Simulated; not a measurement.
How long does CCSD(T) take for CH6ClInSi?

CH6ClInSi has 10 atoms, and is taken here as neutral and with spin multiplicity 1. A run at the CCSD(T)/def2-TZVPP level (249 basis functions) finished in 2.9 min, on 4 threads of an Arm Neoverse V2. Every run below took under five minutes.

Neighbour distances include: In–Cl 2.92 Å, In–C 2.18 Å, C–Cl 1.83 Å, Si–C 1.86 Å. Single points, computed with an electronic-structure code. Settings: core potential. Hardware for each run: 4 threads of an Arm Neoverse V2.

Method     Basis                       Energy (hartree)  Correlation energy (hartree)  HOMO–LUMO gap (eV)  Dipole (D)  Wall time  Notes
LDA        def2-TZVPP (249 functions)  −978.16486        –                             3.63                –           1.4 s
BLYP-D4    def2-TZVPP (249 functions)  −981.47623        –                             3.66                –           2.5 s
B97M-V     def2-TZVPP (249 functions)  −981.35493        –                             4.06                –           10 s
r²SCAN-D4  def2-TZVPP (249 functions)  −981.53030        –                             4.23                1.48        6.0 s      also forces
HSE06-D4   def2-TZVPP (249 functions)  −981.20218        –                             4.85                –           3.9 s
LC-ωPBE    def2-TZVPP (249 functions)  −981.33205        –                             10.10               –           3.0 s
PBE0-D4    def2-TZVPP (249 functions)  −981.22133        –                             5.60                –           3.6 s
B2PLYP     def2-TZVPP (249 functions)  −981.03115        –                             –                   –           6.5 s      15 frozen orbitals
MP2        def2-QZVPP (459 functions)  −980.04317        −1.01694                      –                   –           21 s       15 frozen orbitals
RPA@PBE    def2-TZVPP (249 functions)  −980.24026        −1.30384                      –                   –           6.5 s      15 frozen orbitals
CCSD(T)    def2-TZVPP (249 functions)  −979.86831        −0.86721                      –                   –           2.9 min    15 frozen orbitals

At the same numerical settings on the same kind of machine, B2PLYP/def2-TZVPP took about 4.5 times as long as LDA/def2-TZVPP, RPA@PBE/def2-TZVPP about 4.5 times and CCSD(T)/def2-TZVPP about 120 times. No ratio to LDA/def2-TZVPP is drawn for r²SCAN-D4/def2-TZVPP or MP2/def2-QZVPP, since the runs differ in settings.

The CCSD(T)/def2-TZVPP run was launched with:
    dft run in.yaml --threads 4 --pin off --events-out ev --progress --plain --max-ram 10444MiB

Each time is the wall time of a single run on a shared host, where other jobs can slow it. The times of the program are those of a development build of December 2026. Unless noted, its times include a search for a lower state from other starts. The results hold for the settings shown, and need not be converged.
